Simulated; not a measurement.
# How long does CCSD(T) take for CClF3Si?

CClF3Si (SMILES F[C+]=[Si-](F)(F)Cl) has 6 atoms, and is taken here as neutral and with spin multiplicity 3, which need not be its ground state. A run at the CCSD(T)/def2-SVP level (92 basis functions) finished in 39 s, on 1 thread of an Intel Xeon Platinum 8259CL (Cascade Lake). Every run below took under a minute.

Neighbour distances: Si–Cl 2.03 Å, Si–F 1.60 to 1.61 Å, Si–C 1.82 Å, C–F 1.30 Å. Single points, run with an electronic-structure code. Settings: unrestricted. Hardware for each run: 1 thread of an Intel Xeon Platinum 8259CL (Cascade Lake).
- MP2 (def2-TZVPP, 208 functions; 14 frozen orbitals): 13 s; energy −1086.03483 hartree, correlation energy −1.13860 hartree
- CCSD(T) (def2-SVP, 92 functions; 14 frozen orbitals): 39 s; energy −1085.08588 hartree, correlation energy −0.89527 hartree

No ratio is drawn from the two times, since the runs differ in settings.

The CCSD(T)/def2-SVP run was launched with `dft run input.yaml --threads 1 --pin off --max-ram 2610MiB --events-out events.jsonl --progress --plain --runs-dir runs`.

Each time is the wall time of a single run on a host shared with other jobs, which makes it rough. The program was a development build of December 2026, and later builds may differ in speed. Unless noted, its times include a search for a lower state from other starts. The results hold for the settings shown, and need not be converged.
